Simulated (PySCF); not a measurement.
# C7H4FO2 at 3 levels of theory: results, times and hardware

C7H4FO2 (SMILES O=C([O-])c1ccc(F)cc1) has 14 atoms, and is taken here with a charge of −1 and with spin multiplicity 1. An NMR calculation at the PBE0/pcSseg-1 level (190 basis functions) finished in 32 s in PySCF, on 1 thread of an Arm Neoverse V1.

Neighbour distances: C–F 1.37 Å, C–O 1.24 Å, C–C 1.38 to 1.57 Å, C–H 1.08 Å. NMR calculations, run with PySCF 2.14.0 (with in-house routines). Settings: density fitting. Hardware for each run: 1 thread of an Arm Neoverse V1.

| Method | Basis | Mean C shielding (ppm) | Mean H shielding (ppm) | HOMO–LUMO gap (eV) | Wall time | Notes |
| --- | --- | --- | --- | --- | --- | --- |
| revPBE | 6-31G (98 functions) | 70.5 | 25.92 | 2.43 | 25 s | also field gradients and a triplet excitation |
| PBE0 | pcSseg-1 (190 functions) | 45.5 | 24.10 | 4.97 | 32 s | also field gradients and a triplet excitation |
| mPW1PW91 | 6-31G* (148 functions) | 66.4 | 25.16 | 4.99 | 23 s |  |

No ratio to revPBE/6-31G is drawn for PBE0/pcSseg-1 or mPW1PW91/6-31G*, since the runs differ in settings.

Each time is the wall time of a single run on a host shared with other jobs, which makes it rough. Results belong to these settings; their convergence is not shown here.
